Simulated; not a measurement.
The cost of calculations on PtGe

PtGe has 2 atoms, and is taken here with a charge of +1 and with spin multiplicity 2. A run at the CCSDT(Q)/def2-TZVPP level (104 basis functions) finished in 33 s, on one NVIDIA H100 GPU and 2 threads of an AMD EPYC 7R13 (Zen 3). Every run below took under a minute.

Neighbour distances: Pt–Ge 2.16 Å. Single points, run with an electronic-structure code. Settings: def2-TZVPP (104 functions); unrestricted; core potential.

Method    Energy (hartree)  Correlation energy (hartree)  Wall time  Hardware                                            Notes
BLYP      −2196.12604       –                             2.4 s      1 × NVIDIA H100 + 2 threads, AMD EPYC 7R13 (Zen 3)
PBE       −2195.79901       –                             1.9 s      1 × NVIDIA H100 + 2 threads, AMD EPYC 7R13 (Zen 3)
r²SCAN    −2196.09602       –                             2.6 s      1 × NVIDIA H100 + 2 threads, AMD EPYC 7R13 (Zen 3)  also forces
HF        −2193.52351       –                             31 s       1 thread, AMD EPYC 7R13 (Zen 3)
B3LYP     −2196.14770       –                             1.5 s      1 × NVIDIA H100 + 2 threads, AMD EPYC 7R13 (Zen 3)
PBE0      −2195.78562       –                             1.8 s      1 × NVIDIA H100 + 2 threads, AMD EPYC 7R13 (Zen 3)  also forces
ωB97M-V   −2195.84887       –                             2.8 s      1 × NVIDIA H100 + 2 threads, AMD EPYC 7R13 (Zen 3)  also forces
B2PLYP    −2195.44468       –                             2.5 s      1 × NVIDIA H100 + 2 threads, AMD EPYC 7R13 (Zen 3)  18 frozen orbitals
RPA@PBE   −2194.09894       −0.62431                      2.7 s      1 × NVIDIA H100 + 2 threads, AMD EPYC 7R13 (Zen 3)  18 frozen orbitals
CCSDT(Q)  −2193.96291       −0.43937                      33 s       1 × NVIDIA H100 + 2 threads, AMD EPYC 7R13 (Zen 3)  18 frozen orbitals

No ratio to PBE is drawn for the higher levels, because of different settings or searches for a lower state.

The CCSDT(Q) run was launched with:
    dft run in.yaml --threads 2 --pin off --events-out ev --progress --plain --max-ram 16896MiB --backend cuda --devices 0, --max-vram 18GiB

Each time is the wall time of a single run on a shared host, where other jobs can slow it. Other jobs may have used the GPU too. The times of the program are those of a development build of December 2026. Unless noted, its times include a search for a lower state from other starts. Results belong to these settings; their convergence is not shown here.
